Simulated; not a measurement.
# LaGaO3 at 2 levels of theory: results, times and hardware

The system is a periodic cell of composition LaGaO3. A run at the HSE06 level (40 atoms, 1×1×1 k mesh) took 22 s, on one NVIDIA H100 GPU and 2 threads of an AMD EPYC 7R13 (Zen 3). Every run below took under a minute.

Cell: 40 atoms, space group Pm-3m, edges of 7.729 Å, angles of 90°, 11.54 Å³ per atom. Single points with forces, populations and analysis of states, run with an electronic-structure code. Settings: a 1×1×1 k mesh; no spin polarisation.

| Method | Basis | Gap (eV) | Wall time | Hardware |
| --- | --- | --- | --- | --- |
| r²SCAN | PAW, 500 eV | 3.83 | 12 s | 2 threads, AMD EPYC 7R13 (Zen 3) |
| HSE06 | PAW, 420 eV | 4.68 | 22 s | 1 × NVIDIA H100 + 2 threads, AMD EPYC 7R13 (Zen 3) |

No ratio is drawn from the two times, since the runs differ in hardware and settings.

The HSE06 run was launched with `dft run in.yaml --threads 2 --pin off --max-ram 20900MiB --runs-dir r --events-out ev --progress --plain --backend cuda --devices 0, --max-vram 18GiB`.

Each time is the wall time of a single run on a host shared with other jobs, which makes it rough. Other jobs may have used the GPU too. The times of the program are those of a development build of December 2026. Gaps are read on the k mesh, which can miss the band edges. The 1×1×1 mesh is coarse, and a denser one would cost more. The results hold for the settings shown, and need not be converged.
